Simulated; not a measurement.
How long does PBE0 take for In3Se3Cl3?

In3Se3Cl3 has 9 atoms, and is taken here as neutral and with spin multiplicity 3, which need not be its ground state. A run at the PBE0-D4/def2-TZVP level (405 basis functions) needed 7.0 s, on one NVIDIA H100 GPU and 2 threads of an AMD EPYC 7R13 (Zen 3).

Neighbour distances: In–Se 2.53 Å, In–Cl 2.37 Å. Single points, computed with an electronic-structure code. Settings: def2-TZVP (405 functions); unrestricted; no search from other starts; density fitting; core potential. Each run used one NVIDIA H100 GPU and 2 threads of an AMD EPYC 7R13 (Zen 3).

Method     Energy (hartree)  Wall time  Notes
PBE-D4     −9154.41965       3.5 s      started from an earlier run
r²SCAN-D4  −9156.12547       6.5 s      started from an earlier run
PBE0-D4    −9154.73242       7.0 s

No ratio to PBE-D4 is drawn for r²SCAN-D4 or PBE0-D4, because of different settings or a start from an earlier run.

The PBE0-D4 run was launched with:
    dft run in.yaml --threads 2 --pin off --events-out ev --progress --plain --max-ram 31744MiB --backend cuda --devices 0, --max-vram 18GiB

Each time is the wall time of a single run on a host shared with other jobs, which makes it rough. Other jobs may have used the GPU too. The program was a development build of December 2026, and later builds may differ in speed. The results hold for the settings shown, and need not be converged.
